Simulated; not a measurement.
# What PBE and r²SCAN cost for In2GeO4

The system is a crystal of composition In2GeO4. A run at the r²SCAN level (14 atoms, 6×6×4 k mesh) took 1.7 min, on 1 thread of an Intel Xeon at 2.7 GHz.

Cell: 14 atoms, space group P6_3, edges of 5.570, 5.570 and 10.137 Å, angles of 90°, 90° and 120°, 19.46 Å³ per atom. Single points with forces and stress, run with an electronic-structure code. Settings: no spin polarisation. Each run used 1 thread of an Intel Xeon at 2.7 GHz.

| Method | Basis | k mesh | Gap (eV) | Pressure (GPa) | Largest force (eV/Å) | Wall time |
| --- | --- | --- | --- | --- | --- | --- |
| PBE | PAW, 420 eV | 3×3×2 | 1.90 | 0.0 | 0.004 | 12 s |
| r²SCAN | PAW, 500 eV | 6×6×4 | 2.19 | −3.9 | 0.419 | 1.7 min |

No ratio is drawn from the two times, since the runs differ in settings.

The r²SCAN run was launched with `dft run input.yaml --threads 1 --pin off --max-ram 2560MiB --backend cpu --events-out ev --progress --plain --runs-dir out`.

Times are wall-clock times, each measured once on a shared host, where other jobs can slow it. The times of the program are those of a development build of December 2026. Gaps are read on the k mesh, which can miss the band edges. The results hold for the settings shown, and need not be converged.
